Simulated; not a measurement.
# Cs2NaAlF6: results and run times by method

The system is a crystal of composition Cs2NaAlF6. A run at the PBE0 level (20 atoms, 2×2×2 k mesh) needed 55 s, on 6 threads of an Intel Xeon Platinum 8488C (Sapphire Rapids). Every run below took under five minutes.

Starting cell: 20 atoms, space group R-3m, edges of 10.569 Å, angles of 34°, 16.46 Å³ per atom. Relaxations of cell and atoms, run with an electronic-structure code. Settings: no spin polarisation.

| Method | Basis | k mesh | Relaxed volume (Å³/atom) | Gap (eV) | Wall time | Hardware |
| --- | --- | --- | --- | --- | --- | --- |
| LDA | PAW, 420 eV | 6×6×6 | 15.12 | 7.27 | 2.2 min | 8 threads, Arm Neoverse V1 |
| PBEsol | PAW, 420 eV | 6×6×6 | 16.26 | 6.94 | 80 s | 8 threads, Intel Xeon Platinum 8375C (Ice Lake) |
| r²SCAN | PAW (an earlier set), 500 eV | 4×4×4 | 16.34 | 7.97 | 44 s | 6 threads, Intel Xeon Platinum 8488C (Sapphire Rapids) |

No ratio to LDA is drawn for r²SCAN, since the runs differ in hardware and settings.

Another cell: 20 atoms, space group R-3m, edges of 10.536 Å, angles of 34°, 16.34 Å³ per atom. Single point with forces, stress, DOS, Bader charges, populations and fields on a grid, run with an electronic-structure code. Settings: plane waves to 420 eV with PAW (an earlier set); a 2×2×2 k mesh; no spin polarisation. PBE0 took 55 s on 6 threads of an Intel Xeon Platinum 8488C (Sapphire Rapids). Result: gap 9.99 eV, pressure 0.9 GPa, largest force 0.058 eV/Å.

The PBE0 run was launched with `dft run input.yaml --threads 6 --pin off --max-ram 14336MiB --backend cpu --events-out ev --progress --plain --runs-dir out`.

Times are wall-clock times, each measured once on a shared host, where other jobs can slow it. The program was a development build of December 2026, and later builds may differ in speed. Gaps are read on the k mesh, which can miss the band edges. The results hold for the settings shown, and need not be converged.
